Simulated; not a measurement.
The cost of calculations on C5H16Si2

C5H16Si2 has 23 atoms, and is taken here as neutral and with spin multiplicity 3, which need not be its ground state. A run at the PBE0-D4/def2-TZVP level (325 basis functions) took 53 s, on 4 threads of an Arm Neoverse V2. Every run below took under five minutes.

Neighbour distances: Si–Si 2.35 Å, Si–C 1.89 Å, Si–H 1.50 Å, C–H 1.10 Å. Single points, run with an electronic-structure code. Settings: def2-TZVP (325 functions); unrestricted; no search from other starts. Each one ran with 4 threads of an Arm Neoverse V2.

Method     Energy (hartree)  Wall time  Notes
PBE-D4     −778.51775        24 s       started from an earlier run
r²SCAN-D4  −778.91665        72 s       started from an earlier run
PBE0-D4    −778.60883        53 s

No ratio to PBE-D4 is drawn for r²SCAN-D4 or PBE0-D4, because of different settings or a start from an earlier run.

The PBE0-D4 run was launched with:
    dft run in.yaml --threads 4 --pin off --events-out ev --progress --plain --max-ram 8704MiB

Each time is the wall time of a single run on a host shared with other jobs, which makes it rough. The program was a development build of December 2026, and later builds may differ in speed. The results hold for the settings shown, and need not be converged.
